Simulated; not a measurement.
# How long does CCSDT(Q) take for GeNH2?

GeNH2 has 4 atoms, and is taken here with a charge of +1 and with spin multiplicity 5, which need not be its ground state. A run at the CCSDT(Q)/cc-pVDZ level (51 basis functions) finished in 47 s, on 1 thread of an Intel Xeon at 2.5 GHz.

Neighbour distances: Ge–N 1.93 Å, Ge–H 1.56 Å, N–H 1.03 Å. Single points, computed with an electronic-structure code.

| Method | Basis | Energy (hartree) | Correlation energy (hartree) | Wall time | Hardware | Notes |
| --- | --- | --- | --- | --- | --- | --- |
| PBE | cc-pVDZ (51 functions) | −2131.98655 | – | 2.5 s | 1 thread, Intel Xeon at 2.5 GHz | unrestricted |
| r²SCAN | cc-pVDZ (51 functions) | −2132.33603 | – | 5.5 s | 1 thread, Intel Xeon at 2.5 GHz | unrestricted |
| HF | cc-pVDZ (51 functions) | −2130.50784 | – | 2.1 s | 1 thread, Intel Xeon at 2.5 GHz | unrestricted |
| B3LYP | cc-pVDZ (51 functions) | −2132.41605 | – | 3.7 s | 1 thread, Intel Xeon at 2.5 GHz | unrestricted |
| PBE0 | cc-pVDZ (51 functions) | −2132.04946 | – | 3.4 s | 1 thread, Intel Xeon at 2.5 GHz | unrestricted |
| ωB97M-V | cc-pVDZ (51 functions) | −2132.23195 | – | 12 s | 1 thread, Intel Xeon at 2.5 GHz | unrestricted |
| B2PLYP | cc-pVDZ (51 functions) | −2131.90318 | – | 4.0 s | 1 thread, Intel Xeon at 2.5 GHz | 15 frozen orbitals; unrestricted |
| MP2 | 6-31G* (54 functions) | −2130.38111 | −0.14688 | 4.7 s | 1 thread, Intel Xeon at 2.5 GHz | 15 frozen orbitals; restricted open-shell |
| RPA@PBE | cc-pVDZ (51 functions) | −2130.79071 | −0.31707 | 4.1 s | 1 thread, Intel Xeon at 2.5 GHz | 15 frozen orbitals; unrestricted |
| CCSD(T) | cc-pVDZ (51 functions) | −2130.69352 | −0.18568 | 5.5 s | 1 thread, Intel Xeon at 2.5 GHz | 15 frozen orbitals; unrestricted |
| CCSD(T) | cc-pVTZ (101 functions) | −2130.82655 | −0.22929 | 15 s | 1 × NVIDIA H100 + 2 threads, AMD EPYC 7R13 (Zen 3) | 15 frozen orbitals; unrestricted; also forces |
| CCSDT(Q) | cc-pVDZ (51 functions) | −2130.69467 | −0.18683 | 47 s | 1 thread, Intel Xeon at 2.5 GHz | 15 frozen orbitals; unrestricted |

No ratio to PBE/cc-pVDZ is drawn for the higher levels, because of different hardware or settings or searches for a lower state. CCSDT(Q)/cc-pVDZ lies 1.15 millihartree below CCSD(T)/cc-pVDZ.

The CCSDT(Q)/cc-pVDZ run was launched with `dft run in.yaml --threads 1 --pin off --events-out ev --progress --plain --max-ram 2393MiB`.

Times are wall-clock times, each measured once on a host shared with other jobs, which makes it rough. Other jobs may have used the GPU too. The program was a development build of December 2026, and later builds may differ in speed. Unless noted, its times include a search for a lower state from other starts. The results hold for the settings shown, and need not be converged.
